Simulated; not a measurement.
# Timings for MoSiNH5F6: PBE, CCSD(T) and more

MoSiNH5F6 has 14 atoms, and is taken here as neutral and with spin multiplicity 1. A run at the CCSD(T)/def2-TZVPP level took 29 s, on one NVIDIA H100 GPU and 2 threads of an AMD EPYC 7R13 (Zen 3). Every run below took under a minute.

Neighbour distances include: Mo–F 1.84 to 1.87 Å, Mo–N 2.28 Å, Si–N 1.82 Å, Si–H 1.48 to 1.49 Å. Single points, computed with an electronic-structure code. Settings: def2-TZVPP; core potential.

| Method | Energy (hartree) | Dipole (D) | Wall time | Hardware | Notes |
| --- | --- | --- | --- | --- | --- |
| LDA | −1009.59533 | 4.96 | 1.8 s | 8 threads, Intel Xeon 6975P-C (Granite Rapids) | also forces |
| PBE-D4 | −1014.37269 | 4.79 | 2.5 s | 8 threads, Intel Xeon 6975P-C (Granite Rapids) | also forces |
| B97M-V | −1014.81265 | 4.75 | 6.9 s | 8 threads, Intel Xeon 6975P-C (Granite Rapids) | also forces |
| r²SCAN-D4 | −1014.86156 | 4.91 | 4.0 s | 8 threads, Intel Xeon 6975P-C (Granite Rapids) | also forces |
| B3LYP-D4 | −1015.14929 | 5.03 | 5.3 s | 8 threads, Intel Xeon 6975P-C (Granite Rapids) | also forces |
| PBE0-D4 | −1014.31150 | 5.03 | 5.2 s | 8 threads, Intel Xeon 6975P-C (Granite Rapids) | also forces |
| ωB97M-V | −1014.78377 | 4.93 | 10 s | 8 threads, Intel Xeon 6975P-C (Granite Rapids) | also forces |
| PBE-QIDH | −1014.04808 | – | 7.3 s | 8 threads, Intel Xeon 6975P-C (Granite Rapids) |  |
| MP2 | −1013.32470 | – | 5.7 s | 8 threads, Intel Xeon 6975P-C (Granite Rapids) |  |
| CCSD(T) | −1013.38752 | – | 29 s | 1 × NVIDIA H100 + 2 threads, AMD EPYC 7R13 (Zen 3) |  |

With matching settings and hardware, r²SCAN-D4 took about 1.6 times as long as PBE-D4, and ωB97M-V about 4.1 times. No ratio to PBE-D4 is drawn for PBE-QIDH, MP2 or CCSD(T), since the runs differ in hardware or settings.

The MP2 run was launched with `dft run input.yaml --threads 8 --pin off --max-ram 18432MiB --backend cpu --events-out ev --progress --plain --runs-dir out`.

Times are wall-clock times, each measured once on a host shared with other jobs, which makes it rough. Other jobs may have used the GPU too. The program was a development build of December 2026, and later builds may differ in speed. Unless noted, its times include a search for a lower state from other starts. The results hold for the settings shown, and need not be converged.
